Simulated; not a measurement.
# WCu2S4 at 5 levels of theory: results, times and hardware

The system is a crystal of composition WCu2S4. A run at the HSE06 level (7 atoms, 4×4×4 k mesh) took 90 s, on 4 threads of an Intel Xeon 6975P-C (Granite Rapids). Every run below took under five minutes.

Cell: 7 atoms, space group P-42m, edges of 5.385, 5.385 and 5.181 Å, angles of 90°, 21.46 Å³ per atom. Single points with forces, stress and bands on a path, computed with an electronic-structure code. Settings: no spin polarisation. Each one ran with 4 threads of an Intel Xeon 6975P-C (Granite Rapids).

| Method | Basis | k mesh | Gap (eV) | Pressure (GPa) | Largest force (eV/Å) | Wall time | Notes |
| --- | --- | --- | --- | --- | --- | --- | --- |
| PBE | PAW, 420 eV | 6×6×6 | 1.33 | 3.2 | 0.264 | 7.0 s | also fields on a grid |
| r²SCAN | PAW, 500 eV | 6×6×6 | 1.47 | 0.9 | 0.050 | 9.7 s |  |
| HSE06 | PAW, 420 eV | 4×4×4 | 2.17 | 1.4 | 0.383 | 90 s |  |
| PBE0 | PAW, 420 eV | 4×4×4 | 2.89 | 1.3 | 0.389 | 1.8 min |  |

No ratio to PBE is drawn for r²SCAN, HSE06 or PBE0, since the runs differ in settings.

Starting cell: 7 atoms, space group P-42m, edges of 5.379, 5.379 and 5.066 Å, angles of 90°, 20.94 Å³ per atom. Relaxation of cell and atoms, computed with an electronic-structure code. Further output: fields on a grid. Settings: plane waves to 500 eV with PAW; a 4×4×4 k mesh; no spin polarisation. r²SCAN+rVV10 took 33 s on 4 threads of an Intel Xeon 6975P-C (Granite Rapids). Result: relaxed volume 21.46 Å³/atom, gap 1.45 eV.

The HSE06 run was launched with `dft run input.yaml --threads 4 --pin off --max-ram 5529MiB --backend cpu --events-out ev --progress --plain --runs-dir out`.

Times are wall-clock times, each measured once on a shared host, where other jobs can slow it. The program was a development build of December 2026, and later builds may differ in speed. Gaps are read on the k mesh, which can miss the band edges. Results belong to these settings; their convergence is not shown here.
